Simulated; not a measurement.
# Timings for Nb3B2: PBE and r²SCAN

The system is a crystal of composition Nb3B2. A relaxation of cell and atoms at the r²SCAN level (10 atoms, 6×6×12 k mesh) finished in 6.3 min, on 1 thread of an Arm Neoverse V1.

Starting cell: 10 atoms, space group P4/mbm, edges of 6.233, 6.233 and 3.311 Å, angles of 90°, 12.86 Å³ per atom. Relaxations of cell and atoms, computed with an electronic-structure code. Settings: a 6×6×12 k mesh; no spin polarisation.
- PBE (plane waves to 420 eV with PAW): 86 s on 1 thread of an Intel Xeon 6975P-C (Granite Rapids); relaxed volume 12.75 Å³/atom, no gap
- r²SCAN (plane waves to 500 eV with PAW): 6.3 min on 1 thread of an Arm Neoverse V1; relaxed volume 12.70 Å³/atom, no gap

No ratio is drawn from the two times, since the runs differ in hardware and settings.

The r²SCAN run was launched with `dft run input.yaml --threads 1 --pin off --max-ram 2560MiB --backend cpu --events-out ev --progress --plain --runs-dir out`.

Times are wall-clock times, each measured once on a shared host, where other jobs can slow it. The times of the program are those of a development build of December 2026. Results belong to these settings; their convergence is not shown here.
